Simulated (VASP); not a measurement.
Be7: results and run times by method

The system is a slab of composition Be7. A relaxation of the atoms at the r²SCAN level (7 atoms, 15×15×1 k mesh) took 58 min in VASP, with 1 MPI rank on an Intel Xeon Platinum 8481C (Sapphire Rapids).

Starting cell: 7 atoms, edges of 2.262, 2.262 and 25.707 Å, angles of 90°, 90° and 120°. Relaxation of the atoms, run with VASP 6.6.1. Settings: plane waves to 520 eV with PAW (Be); a 15×15×1 k mesh; no spin polarisation. r²SCAN took 58 min with 1 MPI rank on an Intel Xeon Platinum 8481C (Sapphire Rapids). Result: no gap.

The time of r²SCAN includes a first step with PBE, which took 55 s.

Another structure of this composition: 7 atoms, edges of 2.290, 2.290 and 26.765 Å, angles of 90°, 90° and 120°. Single point with forces, stress and fields on a grid, computed with VASP 6.6.1. Settings: plane waves to 520 eV with PAW (Be); an 18×18×1 k mesh; no spin polarisation. LDA took 97 s with 1 MPI rank on an AMD EPYC 7R43 (Zen 3). Result: no gap, largest force 0.093 eV/Å.

Each step of the r²SCAN run was launched with:
    mpirun -np 1 vasp_std > vasp.out

Each time is the wall time of a single run on a shared host, where other jobs can slow it. Results belong to these settings; their convergence is not shown here.
